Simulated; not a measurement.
# Timings for AlHF2: r²SCAN and PBE0

AlHF2 has 4 atoms, and is taken here as neutral and with spin multiplicity 1. A geometry optimisation at the PBE0/def2-SVP level (51 basis functions) needed 7.1 s, on 1 thread of an Arm Neoverse V2.

Neighbour distances at the start: Al–F 1.68 Å, F–H 0.92 Å. No bond of normal length joins AlF and HF, which come within 2.76 Å. Geometry optimisation, computed with an electronic-structure code. Settings: def2-SVP (51 functions). PBE0 took 7.1 s on 1 thread of an Arm Neoverse V2. Result: energy −442.22551 hartree, dipole 3.32 D.

Neighbour distances at the start: Al–F 1.67 Å, F–H 0.93 Å. No bond of normal length joins AlF and HF, which come within 2.76 Å. Geometry optimisation, run with an electronic-structure code. Settings: 6-31G* (51 functions). r²SCAN-D4 took 16 s on 1 thread of an Arm Neoverse V2. Result: energy −442.62560 hartree, dipole 3.18 D.

The PBE0/def2-SVP run was launched with `dft run input.yaml --threads 1 --pin off --max-ram 2048MiB --backend cpu --events-out ev --progress --plain --runs-dir out`.

Each time is the wall time of a single run on a host shared with other jobs, which makes it rough. The times of the program are those of a development build of December 2026. Unless noted, its times include a search for a lower state from other starts. The results hold for the settings shown, and need not be converged.
